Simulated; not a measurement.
MgPtH3: results and run times by method

MgPtH3 has 5 atoms, and is taken here as neutral and with spin multiplicity 2. A run at the PBE0-D4/def2-SVPD level (80 basis functions) needed 1.8 s, on 4 threads of an Arm Neoverse N1. Every run below took under a minute.

Neighbour distances: Mg–Pt 2.44 Å, Pt–H 1.62 to 1.69 Å. Single points, run with an electronic-structure code. Settings: unrestricted; core potential. Each one ran with 4 threads of an Arm Neoverse N1.

Method     Basis                     Energy (hartree)  Wall time  Notes
LDA        def2-TZVPPD               −320.10126        1.7 s
PBE-D4     def2-TZVPPD               −321.16001        2.9 s
r²SCAN-D4  def2-TZVPPD               −321.26461        7.7 s
B3LYP-D4   def2-TZVPPD               −321.31002        4.2 s
PBE0-D4    def2-SVPD (80 functions)  −321.03276        1.8 s
ωB97M-V    def2-TZVPPD               −321.10449        14 s
B2PLYP     def2-TZVPPD               −321.02499        8.5 s      1 frozen orbital

No ratio to PBE-D4/def2-TZVPPD is drawn for the higher levels, because of different settings or searches for a lower state.

The PBE0-D4/def2-SVPD run was launched with:
    dft run input.yaml --threads 4 --pin off --max-ram 10240MiB --backend cpu --events-out ev --progress --plain --runs-dir out

Times are wall-clock times, each measured once on a host shared with other jobs, which makes it rough. The program was a development build of December 2026, and later builds may differ in speed. Unless noted, its times include a search for a lower state from other starts. Results belong to these settings; their convergence is not shown here.
